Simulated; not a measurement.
# C9H8O2: results and run times by method

C9H8O2 (SMILES O=CC=C(O)c1ccccc1) has 19 atoms, and is taken here as neutral and with spin multiplicity 1. A run at the CCSD(T)/def2-TZVPP level (453 basis functions) took 62 s, on one NVIDIA H100 GPU and 4 threads of an AMD EPYC 7R13 (Zen 3). Every run below took under five minutes.

Neighbour distances: C–O 1.24 to 1.31 Å, C–C 1.38 to 1.47 Å, O–H 1.02 Å, C–H 1.08 to 1.10 Å. Single points, run with an electronic-structure code. Hardware for each run: one NVIDIA H100 GPU and 4 threads of an AMD EPYC 7R13 (Zen 3).

| Method | Basis | Energy (hartree) | Correlation energy (hartree) | HOMO–LUMO gap (eV) | Dipole (D) | Wall time | Notes |
| --- | --- | --- | --- | --- | --- | --- | --- |
| LDA | def2-TZVPP (453 functions) | −494.16521 | – | 2.96 | – | 7.0 s |  |
| BLYP-D4 | def2-TZVPP (453 functions) | −498.29438 | – | 2.98 | – | 3.4 s |  |
| B97M-V | def2-TZVPP (453 functions) | −498.39214 | – | 3.33 | – | 4.3 s |  |
| r²SCAN-D4 | def2-TZVPP (453 functions) | −498.14679 | – | 3.25 | 3.61 | 6.0 s | also forces |
| BHLYP-D4 | def2-TZVPP (453 functions) | −498.14150 | – | 6.55 | – | 5.5 s |  |
| HSE06-D4 | def2-TZVPP (453 functions) | −497.82521 | – | 4.00 | – | 3.4 s |  |
| PBE0-D4 | def2-TZVPP (453 functions) | −497.85225 | – | 4.76 | – | 3.1 s |  |
| B2PLYP | def2-TZVPP (453 functions) | −498.00939 | – | – | – | 10 s | 11 frozen orbitals |
| MP2 | def2-QZVPP (867 functions) | −497.40359 | −2.00636 | – | – | 9.0 s | 11 frozen orbitals |
| RPA@PBE | def2-TZVPP (453 functions) | −498.19796 | −2.93448 | – | – | 7.0 s | 11 frozen orbitals |
| CCSD(T) | def2-TZVPP (453 functions) | −497.37991 | −2.00347 | – | – | 62 s | 11 frozen orbitals |

No ratio to LDA/def2-TZVPP is drawn for the higher levels, because of different settings or a GPU on a shared host.

The CCSD(T)/def2-TZVPP run was launched with `dft run in.yaml --threads 4 --pin off --events-out ev --progress --plain --max-ram 66560MiB --backend cuda --devices 0, --max-vram 37GiB`.

Each time is the wall time of a single run on a host shared with other jobs, which makes it rough. Other jobs may have used the GPU too. The program was a development build of December 2026, and later builds may differ in speed. Unless noted, its times include a search for a lower state from other starts. Results belong to these settings; their convergence is not shown here.
